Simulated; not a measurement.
How long does CCSD(T) take for CFLiSn?

CFLiSn has 4 atoms, and is taken here as neutral and with spin multiplicity 1. A run at the CCSD(T)/def2-TZVPP level (131 basis functions) needed 50 s, on 1 thread of an AMD EPYC (Zen 3).

Neighbour distances: Sn–F 2.41 Å, Sn–C 2.05 Å, Li–F 1.71 Å, Li–C 1.98 Å. Single points, run with an electronic-structure code. Hardware for each run: 1 thread of an AMD EPYC (Zen 3).

Method     Basis                    Energy (hartree)  Wall time  Notes
r²SCAN-D4  def2-SVP (63 functions)  −359.56146        4.5 s      no search from other starts; core potential
HF         STO-3G (42 functions)    −6105.89975       3.3 s

No ratio is drawn from the two times, since the runs differ in settings.

Another geometry was used too. Neighbour distances: Sn–F 2.26 Å, Sn–C 2.05 Å, Li–F 1.74 Å, Li–C 1.95 Å. Single point, run with an electronic-structure code. Settings: def2-TZVPP (131 functions); core potential. CCSD(T) (6 frozen orbitals) took 50 s on 1 thread of an AMD EPYC (Zen 3). Result: energy −358.84747 hartree, correlation energy −0.78160 hartree.

The CCSD(T)/def2-TZVPP run was launched with:
    dft run input.yaml --threads 1 --pin off --max-ram 2610MiB --events-out events.jsonl --progress --plain --runs-dir runs

Times are wall-clock times, each measured once on a shared host, where other jobs can slow it. The times of the program are those of a development build of December 2026. Unless noted, its times include a search for a lower state from other starts. The results hold for the settings shown, and need not be converged.
